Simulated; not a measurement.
# How long does HSE06 take for PbSe2?

The system is a crystal of composition PbSe2. A run at the HSE06 level (3 atoms, 6×6×4 k mesh) took 61 s, on 2 threads of an Arm Neoverse V1. Every run below took under five minutes.

Cell: 3 atoms, space group P-3m1, edges of 4.229, 4.229 and 5.007 Å, angles of 90°, 90° and 120°, 25.84 Å³ per atom. Single points with forces and stress, run with an electronic-structure code. Settings: no spin polarisation.
- PBE (plane waves to 420 eV with PAW; 12×12×6 mesh; also bands on a path): 8.2 s on 2 threads of an Arm Neoverse V1; no gap, pressure 2.5 GPa, largest force 0.184 eV/Å
- r²SCAN (plane waves to 500 eV with PAW; 6×6×4 mesh): 4.5 s on 4 threads of an Arm Neoverse V1; no gap, pressure 1.3 GPa, largest force 0.021 eV/Å
- HSE06 (plane waves to 420 eV with PAW; 6×6×4 mesh): 61 s on 2 threads of an Arm Neoverse V1; no gap, pressure −0.1 GPa, largest force 0.011 eV/Å

No ratio to PBE is drawn for r²SCAN or HSE06, since the runs differ in hardware or settings.

Starting cell: 3 atoms, space group P-3m1, edges of 4.318, 4.318 and 4.752 Å, angles of 90°, 90° and 120°, 25.58 Å³ per atom. Relaxation of cell and atoms, run with an electronic-structure code. Settings: plane waves to 500 eV with PAW; a 6×6×6 k mesh; no spin polarisation. r²SCAN+rVV10 took 45 s on 2 threads of an Arm Neoverse V1. Result: relaxed volume 25.84 Å³/atom, no gap.

The HSE06 run was launched with `dft run input.yaml --threads 2 --pin off --max-ram 2211MiB --backend cpu --events-out ev --progress --plain --runs-dir out`.

Each time is the wall time of a single run on a shared host, where other jobs can slow it. The times of the program are those of a development build of December 2026. Results belong to these settings; their convergence is not shown here.
